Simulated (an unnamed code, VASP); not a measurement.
# RbCaH3: PBEsol and r²SCAN

The system is a crystal of composition RbCaH3. A relaxation of cell and atoms at the r²SCAN+rVV10 level (10 atoms, 6×6×4 k mesh) finished in 54 s in the unnamed code, on 4 threads of an Intel Xeon Platinum 8259CL (Cascade Lake).

Starting cell: 10 atoms, space group Cmcm, edges of 6.339, 6.339 and 8.459 Å, angles of 90°, 90° and 147.5°, 18.28 Å³ per atom. Relaxation of cell and atoms, computed with the unnamed code. Settings: plane waves to 500 eV with PAW; a 6×6×4 k mesh; no spin polarisation. r²SCAN+rVV10 took 54 s on 4 threads of an Intel Xeon Platinum 8259CL (Cascade Lake). Result: relaxed volume 18.54 Å³/atom, gap 3.54 eV.

The cell is the same as at the start above. Single point with forces and stress, run with VASP 6.6.1. Settings: plane waves to 500 eV with PAW (Ca_sv, H, Rb_sv); a 6×6×4 k mesh; no spin polarisation; PBEsol. Result: gap 2.90 eV, pressure 0.0 GPa.

The r²SCAN+rVV10 run was launched with `dft run input.yaml --threads 4 --pin off --max-ram 4608MiB --backend cpu --events-out ev --progress --plain --runs-dir out`.

Times are wall-clock times, each measured once on a shared host, where other jobs can slow it. The times of the unnamed code are those of a development build of December 2026. Gaps are read on the k mesh, which can miss the band edges. Results belong to these settings; their convergence is not shown here.
